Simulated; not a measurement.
# The cost of calculations on ZrH3

ZrH3 has 4 atoms, and is taken here with a charge of +1 and with spin multiplicity 5, which need not be its ground state. A run at the CCSDT(Q)/def2-TZVPP level (98 basis functions) needed 59 s, on one NVIDIA H100 GPU and 2 threads of an AMD EPYC 7R13 (Zen 3). Every run below took under five minutes.

Neighbour distances: Zr–H 2.05 to 2.45 Å. Single points, computed with an electronic-structure code. Settings: def2-TZVPP (98 functions); unrestricted; core potential.

| Method | Energy (hartree) | Correlation energy (hartree) | Wall time | Hardware | Notes |
| --- | --- | --- | --- | --- | --- |
| PBE | −48.36090 | – | 18 s | 1 × NVIDIA H100 + 2 threads, AMD EPYC 7R13 (Zen 3) |  |
| r²SCAN | −48.38583 | – | 32 s | 1 × NVIDIA H100 + 2 threads, AMD EPYC 7R13 (Zen 3) |  |
| HF | −47.88345 | – | 9.5 s | 1 thread, AMD EPYC 7R13 (Zen 3) |  |
| B3LYP | −48.38113 | – | 36 s | 1 × NVIDIA H100 + 2 threads, AMD EPYC 7R13 (Zen 3) |  |
| PBE0 | −48.35014 | – | 15 s | 1 × NVIDIA H100 + 2 threads, AMD EPYC 7R13 (Zen 3) |  |
| ωB97M-V | −48.25760 | – | 45 s | 1 × NVIDIA H100 + 2 threads, AMD EPYC 7R13 (Zen 3) |  |
| B2PLYP | −48.19691 | – | 22 s | 1 × NVIDIA H100 + 2 threads, AMD EPYC 7R13 (Zen 3) | 4 frozen orbitals |
| RPA@PBE | −48.05747 | −0.18724 | 24 s | 1 × NVIDIA H100 + 2 threads, AMD EPYC 7R13 (Zen 3) | 4 frozen orbitals |
| CCSD(T) | −47.95758 | −0.07455 | 64 s | 1 × NVIDIA H100 + 2 threads, AMD EPYC 7R13 (Zen 3) | 4 frozen orbitals |
| CCSDT(Q) | −47.95795 | −0.07491 | 59 s | 1 × NVIDIA H100 + 2 threads, AMD EPYC 7R13 (Zen 3) | 4 frozen orbitals |

No ratio to PBE is drawn for the higher levels, because of searches for a lower state. CCSDT(Q) lies 0.37 millihartree below CCSD(T). A busy host probably lengthened the runs of B3LYP, PBE0 and B2PLYP.

The CCSDT(Q) run was launched with `dft run in.yaml --threads 2 --pin off --events-out ev --progress --plain --max-ram 24576MiB --backend cuda --devices 0, --max-vram 18GiB`.

Each time is the wall time of a single run on a shared host, where other jobs can slow it. Other jobs may have used the GPU too. The program was a development build of December 2026, and later builds may differ in speed. Unless noted, its times include a search for a lower state from other starts. The results hold for the settings shown, and need not be converged.
